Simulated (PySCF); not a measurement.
# How long does TPSS take for GdH2O2?

GdH2O2 has 5 atoms, and is taken here as neutral and with spin multiplicity 1. A run at the TPSS level (69 basis functions) needed 3.7 s in PySCF, on 2 threads of an Arm Neoverse V1, building on an earlier run. Every run below took under ten seconds.

Neighbour distances: Gd–O 2.16 Å, O–H 0.96 Å. Single points with forces, run with PySCF 2.14.0. Settings: Gd lcecp-0-SVP with ECP54, O def2-SVP, H def2-SVP (69 functions); density fitting; 8 f electrons in the core, outside the multiplicity; started from an earlier run. Each one ran with 2 threads of an Arm Neoverse V1.
- BLYP: 2.7 s; energy −181.46497 hartree, HOMO–LUMO gap 3.03 eV, dipole 2.92 D
- TPSS: 3.7 s; energy −181.53265 hartree, HOMO–LUMO gap 3.37 eV, dipole 3.04 D

No cost ratio is given, because of a start from an earlier run.

The TPSS run was launched with `OMP_NUM_THREADS=2 python run.py`.

Each time is the wall time of a single run on a shared host, where other jobs can slow it. Results belong to these settings; their convergence is not shown here.
